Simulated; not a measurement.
# What PBE and CCSD(T) cost for CH6BrNOSi

CH6BrNOSi (SMILES OCN[SiH2]Br) has 11 atoms, and is taken here as neutral and with spin multiplicity 1. A run at the CCSD(T)/def2-TZVPP level (267 basis functions) finished in 6.5 s, on one NVIDIA H100 GPU and 2 threads of an AMD EPYC 7R13 (Zen 3).

Neighbour distances include: Si–Br 2.24 Å, Si–N 1.71 Å, C–O 1.41 Å, C–N 1.44 Å. Single points, run with an electronic-structure code.

| Method | Basis | Energy (hartree) | Correlation energy (hartree) | HOMO–LUMO gap (eV) | Dipole (D) | Wall time | Hardware | Notes |
| --- | --- | --- | --- | --- | --- | --- | --- | --- |
| PBE-D4 | def2-TZVPP (267 functions) | −3034.75728 | – | 5.65 | 2.86 | 5.5 s | 2 threads, AMD EPYC 7R13 (Zen 3) | also forces |
| r²SCAN-D4 | def2-TZVPP (267 functions) | −3035.35821 | – | 6.39 | 2.93 | 8.5 s | 2 threads, AMD EPYC 7R13 (Zen 3) | also forces |
| B3LYP-D4 | def2-TZVPP (267 functions) | −3035.55711 | – | 7.41 | 2.90 | 9.5 s | 2 threads, AMD EPYC 7R13 (Zen 3) | also forces |
| PBE0-D4 | def2-TZVPP (267 functions) | −3034.88553 | – | 7.92 | – | 7.0 s | 2 threads, AMD EPYC 7R13 (Zen 3) |  |
| ωB97M-V | def2-TZVPP (267 functions) | −3035.25877 | – | 11.80 | 2.93 | 21 s | 2 threads, AMD EPYC 7R13 (Zen 3) | also forces |
| B2PLYP | def2-TZVPP (267 functions) | −3034.85659 | – | – | – | 11 s | 2 threads, AMD EPYC 7R13 (Zen 3) | 17 frozen orbitals |
| MP2 | def2-QZVPP (510 functions) | −3033.63890 | −1.39377 | – | – | 6.5 s | 1 × NVIDIA H100 + 2 threads, AMD EPYC 7R13 (Zen 3) | 17 frozen orbitals |
| CCSD(T) | def2-TZVPP (267 functions) | −3033.27322 | −1.09499 | – | – | 6.5 s | 1 × NVIDIA H100 + 2 threads, AMD EPYC 7R13 (Zen 3) | 17 frozen orbitals |

No ratio to PBE-D4/def2-TZVPP is drawn for the higher levels, because of different hardware or settings or possibly different loads on the hosts.

Neighbour distances at the start include: Si–Br 2.27 Å, Si–N 1.73 Å, C–O 1.41 Å, C–N 1.45 Å. Geometry optimisation, computed with an electronic-structure code. Settings: def2-TZVP (214 functions). PBE0-D4 took 27 s on one NVIDIA H100 GPU and 2 threads of an AMD EPYC 7R13 (Zen 3). Result: energy −3034.88191 hartree, dipole 2.97 D.

The CCSD(T)/def2-TZVPP run was launched with `dft run in.yaml --threads 2 --pin off --events-out ev --progress --plain --max-ram 22528MiB --backend cuda --devices 0, --max-vram 18GiB`.

Times are wall-clock times, each measured once on a shared host, where other jobs can slow it. Other jobs may have used the GPU too. The program was a development build of December 2026, and later builds may differ in speed. Unless noted, its times include a search for a lower state from other starts. The results hold for the settings shown, and need not be converged.
